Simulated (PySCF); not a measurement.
# The cost of calculations on C8H7

C8H7 (SMILES C=Cc1[c-]cccc1) has 15 atoms, and is taken here with a charge of −1 and with spin multiplicity 1. A run at the PBE0-D3(BJ)/ma-def2-SVP level (179 basis functions) finished in 18 s in PySCF, on 1 thread of an Arm Neoverse N1. Every run below took under a minute.

Neighbour distances: C–C 1.33 to 1.45 Å, C–H 1.08 to 1.10 Å. Single points, computed with PySCF 2.14.0 (with in-house routines). Settings: ma-def2-SVP (179 functions); density fitting. Hardware for each run: 1 thread of an Arm Neoverse N1.
- M06: 39 s; energy −308.53270 hartree, HOMO–LUMO gap 2.68 eV
- PBE0-D3(BJ) (continuum solvent, acetone): 18 s; energy −308.51273 hartree, HOMO–LUMO gap 4.07 eV

No cost ratio is given, since the runs differ in settings.

Each time is the wall time of a single run on a shared host, where other jobs can slow it. Results belong to these settings; their convergence is not shown here.
